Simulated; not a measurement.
# What HF and r²SCAN cost for C4H3P

C4H3P (SMILES C=C=C1C=P1) has 8 atoms, and is taken here as neutral and with spin multiplicity 1. A run at the r²SCAN-D4/def2-SVP level (89 basis functions) took 3.9 s, on 1 thread of an Intel Xeon at 2.5 GHz (Skylake/Cascade Lake). Every run below took under ten seconds.

Neighbour distances: C–P 1.68 to 1.89 Å, C–C 1.28 to 1.41 Å, C–H 1.07 to 1.08 Å. Single points, computed with an electronic-structure code. Hardware for each run: 1 thread of an Intel Xeon at 2.5 GHz (Skylake/Cascade Lake).
- r²SCAN-D4 (def2-SVP, 89 functions; no search from other starts): 3.9 s; energy −495.10189 hartree
- HF (STO-3G, 32 functions): 0.53 s; energy −488.06342 hartree

No cost ratio is given, since the runs differ in settings.

The r²SCAN-D4/def2-SVP run was launched with `dft run input.yaml --threads 1 --pin off --max-ram 2610MiB --events-out events.jsonl --progress --plain --runs-dir runs`.

Times are wall-clock times, each measured once on a host shared with other jobs, which makes it rough. The program was a development build of December 2026, and later builds may differ in speed. Unless noted, its times include a search for a lower state from other starts. The results hold for the settings shown, and need not be converged.
